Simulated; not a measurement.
C7H7F6GaO2 at 3 levels of theory: results, times and hardware

C7H7F6GaO2 has 23 atoms, and is taken here as neutral and with spin multiplicity 3, which need not be its ground state. A run at the PBE0-D4/def2-TZVP level (555 basis functions) needed 7.0 s, on one NVIDIA H100 GPU and 2 threads of an AMD EPYC 7R13 (Zen 3).

Neighbour distances include: Ga–O 2.02 Å, Ga–C 1.96 to 1.97 Å, C–F 1.35 Å, C–O 1.27 Å. Single points, computed with an electronic-structure code. Settings: def2-TZVP (555 functions); unrestricted; no search from other starts; density fitting. Hardware for each run: one NVIDIA H100 GPU and 2 threads of an AMD EPYC 7R13 (Zen 3).

Method     Energy (hartree)  Wall time  Notes
PBE-D4     −2944.42125       6.0 s      started from an earlier run
r²SCAN-D4  −2945.28297       9.5 s      started from an earlier run
PBE0-D4    −2944.46116       7.0 s

No ratio to PBE-D4 is drawn for r²SCAN-D4 or PBE0-D4, because of different settings or a start from an earlier run.

The PBE0-D4 run was launched with:
    dft run in.yaml --threads 2 --pin off --events-out ev --progress --plain --max-ram 32768MiB --backend cuda --devices 0, --max-vram 18GiB

Each time is the wall time of a single run on a shared host, where other jobs can slow it. Other jobs may have used the GPU too. The times of the program are those of a development build of December 2026. Results belong to these settings; their convergence is not shown here.
